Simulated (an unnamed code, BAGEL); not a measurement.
# What HF and PBE0 cost for BNH3SF

BNH3SF has 7 atoms, and is taken here with a charge of −1 and with spin multiplicity 2. A run at the PBE0/def2-TZVPD level (187 basis functions) took 18 s in the unnamed code, on 1 thread of an Arm Neoverse V1. Every run below took under a minute.

Neighbour distances include: B–S 1.83 Å, B–F 1.34 Å, B–N 1.40 Å, S–H 1.35 Å. Single point, computed with the unnamed code. Settings: def2-TZVPD (187 functions); unrestricted; no search from other starts. PBE0 took 18 s on 1 thread of an Arm Neoverse V1. Result: energy −579.31861 hartree.

Another geometry was used too. Neighbour distances include: B–S 1.81 Å, B–F 1.33 Å, B–N 1.39 Å, S–H 1.33 Å. Single point, computed with BAGEL 1.2.2. Settings: 6-311+G** (114 functions); unrestricted; density fitting with qzvpp-jkfit. HF took 3.3 s on 1 thread of an Arm Neoverse V1. Result: energy −578.01026 hartree.

The PBE0/def2-TZVPD run was launched with `dft run input.yaml --threads 1 --pin off --max-ram 2610MiB --events-out events.jsonl --progress --plain --runs-dir runs`.

Each time is the wall time of a single run on a host shared with other jobs, which makes it rough. The unnamed code was a development build of December 2026, and later builds may differ in speed. Results belong to these settings; their convergence is not shown here.
